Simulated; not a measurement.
# AgOF: results and run times by method

AgOF (SMILES [O][Ag][F]) has 3 atoms, and is taken here as neutral and with spin multiplicity 3, which need not be its ground state. A geometry optimisation at the B2PLYP/def2-TZVPP level (118 basis functions) took 56 s, on 2 threads of an Intel Xeon Platinum 8488C (Sapphire Rapids). Every run below took under a minute.

Neighbour distances at the start: Ag–F 1.90 Å, Ag–O 1.89 Å. Geometry optimisations, run with an electronic-structure code. Settings: def2-TZVPP (118 functions); unrestricted; core potential. Hardware for each run: 2 threads of an Intel Xeon Platinum 8488C (Sapphire Rapids).
- PBE-D4: 19 s; energy −321.88010 hartree, dipole 1.44 D
- r²SCAN-D4: 36 s; energy −322.00495 hartree, dipole 2.00 D
- B3LYP-D4: 21 s; energy −322.07297 hartree, dipole 2.66 D
- B2PLYP (2 frozen orbitals): 56 s; energy −321.82447 hartree

No ratio to PBE-D4 is drawn for r²SCAN-D4, B3LYP-D4 or B2PLYP, because of possibly different numbers of steps.

The B2PLYP run was launched with `dft run input.yaml --threads 2 --pin off --max-ram 5120MiB --backend cpu --events-out ev --progress --plain --runs-dir out`.

Each time is the wall time of a single run on a host shared with other jobs, which makes it rough. The program was a development build of December 2026, and later builds may differ in speed. Unless noted, its times include a search for a lower state from other starts. Results belong to these settings; their convergence is not shown here.
